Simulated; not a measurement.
# Cu5Te at 3 levels of theory: results, times and hardware

Cu5Te has 6 atoms, and is taken here with a charge of +1 and with spin multiplicity 3, which need not be its ground state. A run at the PBE0-D4/def2-SVP level (181 basis functions) finished in 37 s, on 4 threads of an Arm Neoverse V1. Every run below took under a minute.

Neighbour distances: Cu–Te 2.52 to 2.58 Å, Cu–Cu 2.35 to 2.49 Å. Single points, run with an electronic-structure code. Settings: def2-SVP (181 functions); unrestricted; no search from other starts; core potential. Hardware for each run: 4 threads of an Arm Neoverse V1.

| Method | Energy (hartree) | Wall time | Notes |
| --- | --- | --- | --- |
| PBE-D4 | −8468.14769 | 13 s | started from an earlier run |
| B97M-V | −8467.66942 | 54 s | started from an earlier run |
| PBE0-D4 | −8468.15231 | 37 s |  |

No ratio to PBE-D4 is drawn for B97M-V or PBE0-D4, because of different settings or a start from an earlier run.

The PBE0-D4 run was launched with `dft run in.yaml --threads 4 --pin off --events-out ev --progress --plain --max-ram 4787MiB`.

Each time is the wall time of a single run on a host shared with other jobs, which makes it rough. The program was a development build of December 2026, and later builds may differ in speed. Results belong to these settings; their convergence is not shown here.
